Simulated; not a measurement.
# CHPSe: results and run times by method

CHPSe (SMILES P=C=[Se]) has 4 atoms, and is taken here as neutral and with spin multiplicity 1. A run at the CCSD(T)/def2-TZVPP level (135 basis functions) finished in 18 s, on 1 thread of an Intel Xeon Platinum 8175M (Skylake). Every run below took under a minute.

Neighbour distances: C–Se 1.70 Å, C–P 1.66 Å, P–H 1.43 Å. Single points, computed with an electronic-structure code. Each one ran with 1 thread of an Intel Xeon Platinum 8175M (Skylake).

| Method | Basis | Energy (hartree) | Correlation energy (hartree) | HOMO–LUMO gap (eV) | Dipole (D) | Wall time | Notes |
| --- | --- | --- | --- | --- | --- | --- | --- |
| PBE0 | def2-TZVPD (146 functions) | −2781.11640 | – | 3.58 | 0.51 | 6.0 s | also forces |
| CCSD(T) | def2-TZVPP (135 functions) | −2779.60108 | −0.61874 | – | – | 18 s | 15 frozen orbitals |

No cost ratio is given, since the runs differ in settings.

Another geometry was used too. Neighbour distances: C–Se 1.69 Å, C–P 1.65 Å, P–H 1.40 Å. Single point, run with an electronic-structure code. Settings: def2-SVP (69 functions); no search from other starts. r²SCAN-D4 took 1.8 s on 1 thread of an Intel Xeon Platinum 8175M (Skylake). Result: energy −2781.07569 hartree.

The CCSD(T)/def2-TZVPP run was launched with `dft run input.yaml --threads 1 --pin off --max-ram 2610MiB --events-out events.jsonl --progress --plain --runs-dir runs`.

Times are wall-clock times, each measured once on a host shared with other jobs, which makes it rough. The program was a development build of December 2026, and later builds may differ in speed. Unless noted, its times include a search for a lower state from other starts. The results hold for the settings shown, and need not be converged.
